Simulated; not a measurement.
# CH4B2BrN: results and run times by method

CH4B2BrN (SMILES BBC(=N)Br) has 9 atoms, and is taken here as neutral and with spin multiplicity 1. A run at the CCSD(T)/def2-TZVPP level (228 basis functions) needed 33 s, on 4 threads of an Intel Xeon 6975P-C (Granite Rapids). Every run below took under a minute.

Neighbour distances include: C–Br 1.98 Å, C–N 1.24 Å, B–C 1.58 Å, B–B 1.65 Å. Single points, computed with an electronic-structure code. Hardware for each run: 4 threads of an Intel Xeon 6975P-C (Granite Rapids).

| Method | Basis | Energy (hartree) | Correlation energy (hartree) | HOMO–LUMO gap (eV) | Dipole (D) | Wall time | Notes |
| --- | --- | --- | --- | --- | --- | --- | --- |
| LDA | def2-TZVPP (228 functions) | −2714.15021 | – | 2.75 | – | 0.70 s |  |
| revPBE-D4 | def2-TZVPP (228 functions) | −2718.86154 | – | 2.92 | – | 1.1 s |  |
| B97M-V | def2-TZVPP (228 functions) | −2718.64962 | – | 3.50 | – | 3.7 s |  |
| r²SCAN-D4 | def2-TZVPP (228 functions) | −2718.99414 | – | 3.35 | 1.91 | 2.1 s | also forces |
| HSE06-D4 | def2-TZVPP (228 functions) | −2718.61399 | – | 4.42 | – | 1.7 s |  |
| PBE0-D4 | def2-TZVPP (228 functions) | −2718.61859 | – | 5.20 | – | 1.5 s |  |
| r²SCANh-D4 | def2-TZVPP (228 functions) | −2718.98569 | – | 4.21 | – | 2.2 s |  |
| PBE-QIDH | def2-TZVPP (228 functions) | −2718.27430 | – | – | – | 3.2 s | 13 frozen orbitals |
| MP2 | def2-QZVPP (437 functions) | −2717.64770 | −1.18554 | – | – | 15 s | 13 frozen orbitals |
| RPA@PBE | def2-TZVPP (228 functions) | −2717.69726 | −1.35374 | – | – | 3.4 s | 13 frozen orbitals |
| CCSD(T) | def2-TZVPP (228 functions) | −2717.31154 | −0.90497 | – | – | 33 s | 13 frozen orbitals |

On like hardware and at like settings, PBE-QIDH/def2-TZVPP took about 2.9 times as long as revPBE-D4/def2-TZVPP, RPA@PBE/def2-TZVPP about 3.0 times and CCSD(T)/def2-TZVPP about 30 times. No ratio to revPBE-D4/def2-TZVPP is drawn for r²SCAN-D4/def2-TZVPP or MP2/def2-QZVPP, since the runs differ in settings.

The CCSD(T)/def2-TZVPP run was launched with `dft run in.yaml --threads 4 --pin off --events-out ev --progress --plain --max-ram 10444MiB`.

Times are wall-clock times, each measured once on a host shared with other jobs, which makes it rough. The program was a development build of December 2026, and later builds may differ in speed. Unless noted, its times include a search for a lower state from other starts. Results belong to these settings; their convergence is not shown here.
